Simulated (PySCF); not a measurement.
# C3H10Ge2Se at 2 levels of theory: results, times and hardware

C3H10Ge2Se (SMILES C=C[CH2][GeH2][Se][GeH3]) has 16 atoms, and is taken here as neutral and with spin multiplicity 1. An NMR calculation at the PBE0/pcSseg-1 level (224 basis functions) needed 1.9 min in PySCF, on 1 thread of an Intel Xeon at 2.5 GHz. Every run below took under five minutes.

Neighbour distances include: Ge–Se 2.36 Å, Ge–C 1.97 Å, C–C 1.34 to 1.49 Å, Ge–H 1.54 Å. TDDFT calculation with polarisability, run with PySCF 2.14.0 (with in-house routines). Settings: def2-SVPD (257 functions); density fitting; continuum solvent, tetrahydrofuran. CAM-B3LYP (6 singlets) took 2.6 min on 1 thread of an Intel Xeon at 2.5 GHz. Result: lowest singlet excitation 5.09 eV, HOMO–LUMO gap 8.26 eV.

The geometry is the same as above. NMR calculation, computed with PySCF 2.14.0 (with in-house routines). Settings: pcSseg-1 (224 functions); density fitting; continuum solvent, tetrahydrofuran. PBE0 took 1.9 min on 1 thread of an Intel Xeon at 2.5 GHz. Result: mean C shielding 85.2 ppm, mean H shielding 26.67 ppm, HOMO–LUMO gap 6.50 eV.

Each time is the wall time of a single run on a host shared with other jobs, which makes it rough. Results belong to these settings; their convergence is not shown here.
